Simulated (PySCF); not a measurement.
# What HCTH407 and PBE0 cost for C3H12OSi2

C3H12OSi2 (SMILES CCC[SiH2]O[SiH3]) has 18 atoms, and is taken here as neutral and with spin multiplicity 1. An NMR calculation at the PBE0/pcSseg-1 level (176 basis functions) took 18 s in PySCF, on 1 thread of an Arm Neoverse V2. Every run below took under a minute.

Neighbour distances include: Si–O 1.62 Å, Si–C 1.90 Å, C–C 1.52 to 1.53 Å, Si–H 1.46 Å. NMR calculations, computed with PySCF 2.14.0 (with in-house routines). Settings: density fitting. Hardware for each run: 1 thread of an Arm Neoverse V2.
- HCTH407 (def2-SVPD, 227 functions): 34 s; mean C shielding 170.2 ppm, mean H shielding 28.85 ppm, HOMO–LUMO gap 5.93 eV
- PBE0 (pcSseg-1, 176 functions; also field gradients): 18 s; mean C shielding 166.6 ppm, mean H shielding 28.88 ppm, HOMO–LUMO gap 8.30 eV

No cost ratio is given, since the runs differ in settings.

Times are wall-clock times, each measured once on a host shared with other jobs, which makes it rough. Results belong to these settings; their convergence is not shown here.
